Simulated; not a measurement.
Mg2Zn: results and run times by method

Mg2Zn has 3 atoms, and is taken here with a charge of −1 and with spin multiplicity 2. A run at the CCSD(T)/def2-TZVPPD level (137 basis functions) took 26 s, on 4 threads of an Arm Neoverse V2, building on an earlier run. Every run below took under a minute.

Neighbour distances: Mg–Zn 2.87 Å, Mg–Mg 3.06 Å. Single points, computed with an electronic-structure code. Settings: unrestricted. Each one ran with 4 threads of an Arm Neoverse V2.

Method     Basis                        Energy (hartree)  Correlation energy (hartree)  Wall time  Notes
BLYP       def2-TZVPD (121 functions)   −2179.66918       –                             1.9 s      no search from other starts; started from an earlier run
PBE        def2-TZVPD (121 functions)   −2179.06288       –                             1.8 s      no search from other starts; started from an earlier run
B97M-V     def2-TZVPD (121 functions)   −2179.11710       –                             7.5 s      no search from other starts; started from an earlier run
r²SCAN     def2-TZVPD (121 functions)   −2179.49474       –                             5.5 s      no search from other starts; started from an earlier run; also forces
HF         STO-3G (36 functions)        −2151.23362       –                             0.45 s     no search from other starts
CAM-B3LYP  def2-TZVPD (121 functions)   −2179.66250       –                             4.4 s      no search from other starts; started from an earlier run
PBE0       def2-TZVPD (121 functions)   −2179.10854       –                             12 s       started from an earlier run
ωB97M-V    def2-TZVPD (121 functions)   −2179.43657       –                             12 s       no search from other starts; started from an earlier run
B2PLYP     def2-TZVPD (121 functions)   −2179.12299       –                             4.3 s      11 frozen orbitals; no search from other starts; started from an earlier run
MP2        def2-TZVPD (121 functions)   −2177.81197       −0.80414                      1.6 s      11 frozen orbitals; no search from other starts; started from an earlier run
RPA@PBE    def2-TZVPD (121 functions)   −2178.11972       −1.16239                      2.5 s      11 frozen orbitals; no search from other starts; started from an earlier run
CCSD(T)    def2-TZVPPD (137 functions)  −2177.91432       −0.90647                      26 s       11 frozen orbitals; no search from other starts; started from an earlier run

No ratio to PBE/def2-TZVPD is drawn for the higher levels, because of different settings or a start from an earlier run. The highest filled level lies above zero in at least one run, where the extra charge is then held only by the finite basis. ⟨S²⟩ of the unrestricted determinant reaches 2.83, against 0.75 for a pure spin state. The T1 diagnostic reaches 0.052, so coupled cluster is less dependable here than usual.

The CCSD(T)/def2-TZVPPD run was launched with:
    dft run in.yaml --threads 4 --pin off --events-out ev --progress --plain --max-ram 3916MiB

Times are wall-clock times, each measured once on a shared host, where other jobs can slow it. The program was a development build of December 2026, and later builds may differ in speed. Unless noted, its times include a search for a lower state from other starts. Results belong to these settings; their convergence is not shown here.
